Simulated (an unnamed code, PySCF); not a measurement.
CH5B2N: results and run times by method

CH5B2N (SMILES BB1CN1) has 9 atoms, and is taken here as neutral and with spin multiplicity 1. A run at the CCSD(T)/cc-pVDZ level (81 basis functions) took 14 s in the unnamed code, on 1 thread of an Arm Neoverse V1.

Neighbour distances include: C–N 1.44 Å, B–N 1.36 Å, B–C 1.59 Å, B–B 1.63 Å. Single points, run with the unnamed code. Settings: cc-pVDZ (81 functions). Each one ran with 1 thread of an Arm Neoverse V1.

Method   Energy (hartree)  Correlation energy (hartree)  HOMO–LUMO gap (eV)  Wall time  Notes
BLYP     −145.43138        –                             3.59                5.1 s
PBE      −145.29692        –                             3.57                6.9 s
r²SCAN   −145.41516        –                             4.10                9.0 s
HF       −144.54361        –                             12.11               2.2 s
B3LYP    −145.51689        –                             5.29                6.0 s
PBE0     −145.32322        –                             5.73                5.1 s
ωB97M-V  −145.43147        –                             9.96                51 s
B2PLYP   −145.33848        –                             –                   7.5 s      4 frozen orbitals
MP2      −145.00656        −0.46295                      –                   2.6 s      4 frozen orbitals
RPA@PBE  −145.29512        −0.78241                      –                   9.6 s      4 frozen orbitals
CCSD(T)  −145.06702        −0.52341                      –                   14 s       4 frozen orbitals

With matching settings and hardware, r²SCAN took about 1.3 times as long as PBE, PBE0 about 0.74 times and MP2 about 0.38 times. A ratio under one can come from fewer iterations or a quieter host. No ratio to PBE is drawn for some of the others, because of different settings, searches for a lower state or possibly different loads on the hosts. MP2 gives 88 % of the correlation energy of CCSD(T).

The geometry is the same as above. Single points, computed with PySCF 2.14.0.

Method   Basis                  Energy (hartree)  Correlation energy (hartree)  HOMO–LUMO gap (eV)  Dipole (D)  Notes
SVWN5    6-31G* (66 functions)  −144.08608        –                             3.54                1.85        also forces
r²SCAN   6-31G (46 functions)   −145.36120        –                             4.22                1.60        also forces
B3LYP    6-31G* (66 functions)  −145.50854        –                             5.43                1.54        also forces
CCSD(T)  6-31G* (66 functions)  −145.01913        −0.48899                      –                   –           4 frozen orbitals

The CCSD(T)/cc-pVDZ run was launched with:
    dft run in.yaml --threads 1 --pin off --max-ram 2610MiB --events-out events.jsonl --progress --plain --runs-dir runs

Times are wall-clock times, each measured once on a host shared with other jobs, which makes it rough. The times of the unnamed code are those of a development build of December 2026. Unless noted, its times include a search for a lower state from other starts. Results belong to these settings; their convergence is not shown here.
